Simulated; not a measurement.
# Timings for C7H6I: PBE, B2PLYP and more

C7H6I (SMILES [CH2]c1ccc(I)cc1) has 14 atoms, and is taken here as neutral and with spin multiplicity 2. A run at the B2PLYP/def2-TZVPP level took 10 s, on 8 threads of an AMD EPYC 9R14 (Zen 4). Every run below took under a minute.

Neighbour distances: C–I 2.08 Å, C–C 1.38 to 1.42 Å, C–H 1.08 Å. Single points, computed with an electronic-structure code. Settings: def2-TZVPP; unrestricted; core potential. Each one ran with 8 threads of an AMD EPYC 9R14 (Zen 4).

| Method | Energy (hartree) | Wall time | Notes |
| --- | --- | --- | --- |
| LDA | −565.20459 | 2.3 s |  |
| PBE-D4 | −567.76749 | 3.5 s |  |
| r²SCAN-D4 | −568.08327 | 6.9 s |  |
| B3LYP-D4 | −568.24472 | 6.2 s |  |
| PBE0-D4 | −567.81771 | 6.3 s |  |
| ωB97M-V | −567.98496 | 14 s |  |
| B2PLYP | −567.70526 | 10 s | 11 frozen orbitals |

No ratio to PBE-D4 is drawn for the higher levels, because of searches for a lower state.

The B2PLYP run was launched with `dft run input.yaml --threads 8 --pin off --max-ram 22528MiB --backend cpu --events-out ev --progress --plain --runs-dir out`.

Times are wall-clock times, each measured once on a host shared with other jobs, which makes it rough. The program was a development build of December 2026, and later builds may differ in speed. Unless noted, its times include a search for a lower state from other starts. Results belong to these settings; their convergence is not shown here.
